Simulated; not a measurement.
# How long does r²SCAN take for TaNbW?

The system is a crystal of composition TaNbW. A relaxation of cell and atoms at the r²SCAN level (3 atoms, 10×10×10 k mesh) needed 56 s, on 2 threads of an AMD EPYC 9R45 (Zen 5).

Starting cell: 3 atoms, space group Fmm2, edges of 7.267, 7.068 and 2.841 Å, angles of 82.5°, 74.7° and 22.8°, 17.32 Å³ per atom. Relaxations of cell and atoms, computed with an electronic-structure code. Settings: a 10×10×10 k mesh; no spin polarisation. Hardware for each run: 2 threads of an AMD EPYC 9R45 (Zen 5).
- PBE (plane waves to 420 eV with PAW): 30 s; relaxed volume 17.41 Å³/atom, no gap
- RPBE (plane waves to 420 eV with PAW): 32 s; relaxed volume 17.69 Å³/atom, no gap
- r²SCAN (plane waves to 500 eV with PAW): 56 s; relaxed volume 17.21 Å³/atom, no gap

No ratio to PBE is drawn for r²SCAN, since the runs differ in settings.

The r²SCAN run was launched with `dft run input.yaml --threads 2 --pin off --max-ram 5632MiB --backend cpu --events-out ev --progress --plain --runs-dir out`.

Each time is the wall time of a single run on a shared host, where other jobs can slow it. The program was a development build of December 2026, and later builds may differ in speed. The results hold for the settings shown, and need not be converged.
